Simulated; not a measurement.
# How long does MP2 take for CH6FNO2Si?

CH6FNO2Si has 12 atoms, and is taken here with a charge of +1 and with spin multiplicity 2. A run at the MP2/def2-TZVPD level (291 basis functions) needed 62 s, on 4 threads of an Intel Xeon Platinum 8259CL (Cascade Lake).

Neighbour distances include: Si–F 1.60 Å, Si–O 1.62 to 1.63 Å, Si–N 1.69 Å, C–O 1.41 Å. Single point, computed with an electronic-structure code. Settings: STO-3G (40 functions); unrestricted. ωB97 took 5.5 s on 4 threads of an Intel Xeon Platinum 8259CL (Cascade Lake). Result: energy −627.89275 hartree.

Another geometry was used too. Neighbour distances include: Si–F 1.62 Å, Si–O 1.62 to 1.66 Å, Si–N 1.67 Å, C–O 1.43 Å. The geometry need not be a minimum. Single point, computed with an electronic-structure code. Settings: def2-TZVPD (291 functions); unrestricted. MP2 (no frozen orbitals) took 62 s on 4 threads of an Intel Xeon Platinum 8259CL (Cascade Lake). Result: energy −635.29439 hartree, correlation energy −1.36990 hartree.

The MP2/def2-TZVPD run was launched with `dft run in.yaml --threads 4 --pin off --events-out ev --progress --plain --max-ram 10444MiB`.

Times are wall-clock times, each measured once on a shared host, where other jobs can slow it. The times of the program are those of a development build of December 2026. Unless noted, its times include a search for a lower state from other starts. Results belong to these settings; their convergence is not shown here.
